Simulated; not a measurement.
# Li2Ca at 2 levels of theory: results, times and hardware

The system is a crystal of composition Li2Ca. A run at the r²SCAN level (3 atoms, 14×14×14 k mesh) finished in 10 s, on 1 thread of an AMD EPYC 9R45 (Zen 5). Every run below took under five minutes.

Cell: 3 atoms, space group I4/mmm, edges of 6.306 Å, angles of 144.8°, 144.8° and 50.6°, 27.62 Å³ per atom. Single points with forces and stress, computed with an electronic-structure code. Settings: a 14×14×14 k mesh; no spin polarisation. Hardware for each run: 1 thread of an AMD EPYC 9R45 (Zen 5).

| Method | Basis | Gap (eV) | Pressure (GPa) | Wall time | Notes |
| --- | --- | --- | --- | --- | --- |
| PBE | PAW, 420 eV | none | 0.0 | 85 s | also bands on a path, DOS, Bader charges, populations and fields on a grid |
| r²SCAN | PAW, 500 eV | none | 0.4 | 10 s |  |

No ratio is drawn from the two times, since the runs differ in settings.

The r²SCAN run was launched with `dft run input.yaml --threads 1 --pin off --max-ram 2560MiB --backend cpu --events-out ev --progress --plain --runs-dir out`.

Each time is the wall time of a single run on a shared host, where other jobs can slow it. The times of the program are those of a development build of December 2026. Results belong to these settings; their convergence is not shown here.
